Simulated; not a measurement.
# How long does CCSD(T) take for C2H6KSn?

C2H6KSn has 10 atoms, and is taken here as neutral and with spin multiplicity 2. A run at the CCSD(T)/def2-SVP level (108 basis functions) took 59 s, on 2 threads of an Intel Xeon at 2.7 GHz. Every run below took under a minute.

Neighbour distances include: K–Sn 3.31 Å, Sn–C 2.35 Å, K–C 3.01 to 3.34 Å, C–C 1.53 Å. Single points, computed with an electronic-structure code. Settings: unrestricted; core potential. Each run used 2 threads of an Intel Xeon at 2.7 GHz.

| Method | Basis | Energy (hartree) | Correlation energy (hartree) | Dipole (D) | Wall time | Notes |
| --- | --- | --- | --- | --- | --- | --- |
| PBE0 | def2-TZVPD (220 functions) | −893.79912 | – | 8.66 | 19 s | also forces |
| MP2 | def2-TZVPP (229 functions) | −892.59658 | −0.84580 | – | 21 s | 11 frozen orbitals |
| CCSD(T) | def2-SVP (108 functions) | −892.09428 | −0.51312 | – | 59 s | 11 frozen orbitals |

No ratio to PBE0/def2-TZVPD is drawn for MP2/def2-TZVPP or CCSD(T)/def2-SVP, since the runs differ in settings.

The CCSD(T)/def2-SVP run was launched with `dft run input.yaml --threads 2 --pin off --max-ram 4350MiB --events-out events.jsonl --progress --plain --runs-dir runs`.

Times are wall-clock times, each measured once on a host shared with other jobs, which makes it rough. The times of the program are those of a development build of December 2026. Unless noted, its times include a search for a lower state from other starts. Results belong to these settings; their convergence is not shown here.
